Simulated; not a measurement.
C3H7ClGeO at 3 levels of theory: results, times and hardware

C3H7ClGeO (SMILES O=C[CH]([GeH3])CCl) has 13 atoms, and is taken here as neutral and with spin multiplicity 1. A run at the CCSD(T)/def2-SVP level (141 basis functions) finished in 43 s, on 2 threads of an Intel Xeon at 2.7 GHz. Every run below took under a minute.

Neighbour distances include: Ge–C 2.00 Å, C–Cl 1.79 Å, C–O 1.20 Å, C–C 1.50 to 1.51 Å. Single points, run with an electronic-structure code. Each run used 2 threads of an Intel Xeon at 2.7 GHz.

Method   Basis                       Energy (hartree)  Correlation energy (hartree)  Wall time  Notes
MP2      def2-TZVPP (312 functions)  −2728.66212       −1.18375                      18 s       18 frozen orbitals
CCSD(T)  def2-SVP (141 functions)    −2727.87897       −1.04414                      43 s       18 frozen orbitals

No ratio is drawn from the two times, since the runs differ in settings.

Another geometry was used too. Neighbour distances include: Ge–C 2.02 Å, C–Cl 1.77 Å, C–O 1.20 Å, C–C 1.48 to 1.51 Å. Single point, run with an electronic-structure code. Settings: def2-SVP (141 functions); no search from other starts. r²SCAN-D4 took 4.8 s on 2 threads of an Intel Xeon at 2.7 GHz. Result: energy −2730.24104 hartree, HOMO–LUMO gap 4.46 eV.

The CCSD(T)/def2-SVP run was launched with:
    dft run input.yaml --threads 2 --pin off --max-ram 5220MiB --events-out events.jsonl --progress --plain --runs-dir runs

Each time is the wall time of a single run on a host shared with other jobs, which makes it rough. The times of the program are those of a development build of December 2026. Unless noted, its times include a search for a lower state from other starts. Results belong to these settings; their convergence is not shown here.
